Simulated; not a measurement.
Timings for AsH3SeSO: LDA, CCSD(T) and more

AsH3SeSO (SMILES O[As](S)[SeH]) has 7 atoms, and is taken here as neutral and with spin multiplicity 1. A run at the CCSD(T)/def2-TZVPP level (211 basis functions) finished in 3.1 min, on 4 threads of an Arm Neoverse V1. Every run below took under five minutes.

Neighbour distances include: As–Se 2.40 Å, As–S 2.26 Å, As–O 1.78 Å, Se–H 1.47 Å. Single points, computed with an electronic-structure code. Each run used 4 threads of an Arm Neoverse V1.

Method      Basis                       Energy (hartree)  Correlation energy (hartree)  HOMO–LUMO gap (eV)  Dipole (D)  Wall time  Notes
LDA         def2-TZVPP (211 functions)  −5104.13548       –                             3.71                –           1.4 s
revPBE-D4   def2-TZVPP (211 functions)  −5112.30409       –                             3.82                –           2.4 s
B97M-V      def2-TZVPP (211 functions)  −5111.77608       –                             4.34                –           12 s
r²SCAN-D4   def2-TZVPP (211 functions)  −5112.67332       –                             4.19                1.16        6.5 s      also forces
HSE06-D4    def2-TZVPP (211 functions)  −5111.98026       –                             4.95                –           4.6 s
PBE0-D4     def2-TZVPP (211 functions)  −5111.98607       –                             5.72                –           3.9 s
r²SCAN0-D4  def2-TZVPP (211 functions)  −5112.63161       –                             5.96                –           7.0 s
B2PLYP      def2-TZVPP (211 functions)  −5111.82550       –                             –                   –           7.0 s      24 frozen orbitals
MP2         def2-SVPD (153 functions)   −5108.28274       −0.82714                      –                   –           2.7 s      24 frozen orbitals
RPA@PBE     def2-TZVPP (211 functions)  −5109.68981       −1.48476                      –                   –           5.5 s      24 frozen orbitals
CCSD(T)     def2-TZVPP (211 functions)  −5109.30270       −1.02422                      –                   –           3.1 min    24 frozen orbitals

With matching settings and hardware, B2PLYP/def2-TZVPP took about 5.2 times as long as LDA/def2-TZVPP, RPA@PBE/def2-TZVPP about 4.1 times and CCSD(T)/def2-TZVPP about 140 times. No ratio to LDA/def2-TZVPP is drawn for r²SCAN-D4/def2-TZVPP or MP2/def2-SVPD, since the runs differ in settings.

The CCSD(T)/def2-TZVPP run was launched with:
    dft run in.yaml --threads 4 --pin off --events-out ev --progress --plain --max-ram 10444MiB

Each time is the wall time of a single run on a host shared with other jobs, which makes it rough. The times of the program are those of a development build of December 2026. Unless noted, its times include a search for a lower state from other starts. Results belong to these settings; their convergence is not shown here.
